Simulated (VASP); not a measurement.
# Mo8Si16 at 2 levels of theory: results, times and hardware

The system is a slab of composition Mo8Si16. A run at the r²SCAN level (24 atoms, 2×2×1 k mesh) finished in 35 min in VASP, with 1 MPI rank on an AMD EPYC (Zen 5).

Cell: 24 atoms, edges of 6.357, 6.357 and 23.477 Å, angles of 90°. Single point with forces and stress, run with VASP 6.6.1. Settings: plane waves to 400 eV with PAW (Mo_sv, Si); a 5×5×1 k mesh; no spin polarisation. PBE-D3(BJ) took 14 min with 1 MPI rank on an Intel Xeon. Result: no gap, largest force 0.391 eV/Å.

Another structure of this composition: 24 atoms, edges of 6.400, 7.861 and 17.800 Å, angles of 90°. Single point with forces, stress and fields on a grid, run with VASP 6.6.1. Settings: plane waves to 520 eV with PAW (Mo_sv, Si); a 2×2×1 k mesh; no spin polarisation. r²SCAN took 35 min with 1 MPI rank on an AMD EPYC (Zen 5). Result: no gap, largest force 0.765 eV/Å.

The forces show that the atoms are well away from equilibrium. The time of r²SCAN includes a first step with PBE, which took 9.5 min.

Each step of the r²SCAN run was launched with `mpirun -np 1 vasp_std > vasp.out`.

Times are wall-clock times, each measured once on a host shared with other jobs, which makes it rough. The 2×2×1 mesh is coarse, and a denser one would cost more. Results belong to these settings; their convergence is not shown here.
